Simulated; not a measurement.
# What PBE and HSE06 cost for W18Se35Br

The system is a supercell of composition W18Se35Br. A run at the HSE06 level (54 atoms, 1×1×1 shifted k mesh) needed 2.6 min, on one NVIDIA H100 GPU and 2 threads of an AMD EPYC 7R13 (Zen 3), building on an earlier run. Every run below took under five minutes.

Cell: 54 atoms, edges of 9.750, 9.750 and 12.826 Å, angles of 90°, 90° and 120°, 19.55 Å³ per atom. Single points with forces, computed with an electronic-structure code. Settings: a 1×1×1 shifted k mesh; spin-polarised; total moment held. Each run used one NVIDIA H100 GPU and 2 threads of an AMD EPYC 7R13 (Zen 3).

| Method | Basis | Gap (eV) | Largest force (eV/Å) | Net moment (μB) | Wall time | Notes |
| --- | --- | --- | --- | --- | --- | --- |
| LDA | PAW (an earlier set), 420 eV | 0.04 | 0.495 | 1.00 | 18 s |  |
| PBE | PAW (an earlier set), 550 eV | 0.06 | 0.010 | 1.00 | 12 s |  |
| r²SCAN | PAW (an earlier set), 500 eV | 0.09 | 0.390 | 1.00 | 24 s |  |
| HSE06 | PAW (an earlier set), 420 eV | – | 0.584 | – | 2.6 min | started from an earlier run; also populations, field gradients and analysis of states |

No ratio to PBE is drawn for r²SCAN or HSE06, since the runs differ in settings. At one k point in this cell, the results of HSE06 may be off.

Each time is the wall time of a single run on a host shared with other jobs, which makes it rough. Other jobs may have used the GPU too. The times of the program are those of a development build of December 2026. With spin, its times can include a search for a lower state. Gaps lie between the cell's highest filled and lowest empty level on the k mesh. The 1×1×1 mesh is coarse, and a denser one would cost more. The results hold for the settings shown, and need not be converged.
